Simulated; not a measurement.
# C3H5BrGeN2 at 3 levels of theory: results, times and hardware

C3H5BrGeN2 (SMILES [GeH3][n]1cncc1Br) has 12 atoms, and is taken here as neutral and with spin multiplicity 1. A run at the CCSD(T)/def2-SVP level (159 basis functions) took 3.0 min, on 2 threads of an Intel Xeon at 2.5 GHz (Skylake/Cascade Lake). Every run below took under five minutes.

Neighbour distances include: C–Br 1.87 Å, Ge–N 1.88 Å, C–N 1.31 to 1.38 Å, C–C 1.38 Å. Single points, computed with an electronic-structure code. Hardware for each run: 2 threads of an Intel Xeon at 2.5 GHz (Skylake/Cascade Lake).

| Method | Basis | Energy (hartree) | Correlation energy (hartree) | Wall time | Notes |
| --- | --- | --- | --- | --- | --- |
| MP2 | def2-TZVPP (321 functions) | −4874.67707 | −1.41375 | 50 s | 23 frozen orbitals |
| CCSD(T) | def2-SVP (159 functions) | −4873.67984 | −1.24925 | 3.0 min | 23 frozen orbitals |

No ratio is drawn from the two times, since the runs differ in settings.

Another geometry was used too. Neighbour distances include: C–Br 1.87 Å, Ge–N 1.85 Å, C–N 1.30 to 1.37 Å, C–C 1.36 Å. Single point, computed with an electronic-structure code. Settings: def2-SVP (159 functions); no search from other starts. r²SCAN-D4 took 7.5 s on 2 threads of an Intel Xeon at 2.5 GHz (Skylake/Cascade Lake). Result: energy −4877.10203 hartree, HOMO–LUMO gap 5.00 eV.

The CCSD(T)/def2-SVP run was launched with `dft run input.yaml --threads 2 --pin off --max-ram 5220MiB --events-out events.jsonl --progress --plain --runs-dir runs`.

Times are wall-clock times, each measured once on a shared host, where other jobs can slow it. The times of the program are those of a development build of December 2026. Unless noted, its times include a search for a lower state from other starts. Results belong to these settings; their convergence is not shown here.
